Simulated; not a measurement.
How long does CCSD(T) take for C2H5BOSi?

C2H5BOSi (SMILES OB1C=C1[SiH3]) has 10 atoms, and is taken here as neutral and with spin multiplicity 1. A run at the CCSD(T)/def2-TZVPP level (236 basis functions) needed 9.5 min, on 2 threads of an Arm Neoverse V2. Every run below took under ten minutes.

Neighbour distances include: Si–C 1.85 Å, B–O 1.35 Å, C–C 1.36 Å, B–C 1.46 to 1.49 Å. Single points, computed with an electronic-structure code. Each run used 2 threads of an Arm Neoverse V2.

Method     Basis                       Energy (hartree)  Correlation energy (hartree)  HOMO–LUMO gap (eV)  Dipole (D)  Wall time  Notes
BLYP-D4    def2-TZVPP (236 functions)  −468.80855        –                             4.31                –           3.5 s
revPBE-D4  def2-TZVPP (236 functions)  −468.76246        –                             4.28                –           3.3 s
B97M-V     def2-TZVPP (236 functions)  −468.77808        –                             4.85                –           15 s
r²SCAN-D4  def2-TZVPP (236 functions)  −468.72844        –                             4.69                0.98        8.0 s      also forces
HSE06-D4   def2-TZVPP (236 functions)  −468.50963        –                             5.77                –           4.9 s
PBE0-D4    def2-TZVPP (236 functions)  −468.52648        –                             6.56                –           4.6 s
ωB97X-V    def2-TZVPP (236 functions)  −468.75605        –                             11.18               –           13 s
PBE-QIDH   def2-TZVPP (236 functions)  −468.40620        –                             –                   –           9.0 s      9 frozen orbitals
MP2        def2-QZVPP (448 functions)  −468.03598        −0.81024                      –                   –           34 s       9 frozen orbitals
RPA@PBE    def2-TZVPP (236 functions)  −468.40934        −1.25531                      –                   –           8.5 s      9 frozen orbitals
CCSD(T)    def2-TZVPP (236 functions)  −468.03557        −0.82678                      –                   –           9.5 min    9 frozen orbitals

With matching settings and hardware, PBE-QIDH/def2-TZVPP took about 2.6 times as long as BLYP-D4/def2-TZVPP, RPA@PBE/def2-TZVPP about 2.4 times and CCSD(T)/def2-TZVPP about 160 times. No ratio to BLYP-D4/def2-TZVPP is drawn for r²SCAN-D4/def2-TZVPP or MP2/def2-QZVPP, since the runs differ in settings.

The CCSD(T)/def2-TZVPP run was launched with:
    dft run in.yaml --threads 2 --pin off --events-out ev --progress --plain --max-ram 4352MiB

Each time is the wall time of a single run on a host shared with other jobs, which makes it rough. The program was a development build of December 2026, and later builds may differ in speed. Unless noted, its times include a search for a lower state from other starts. The results hold for the settings shown, and need not be converged.
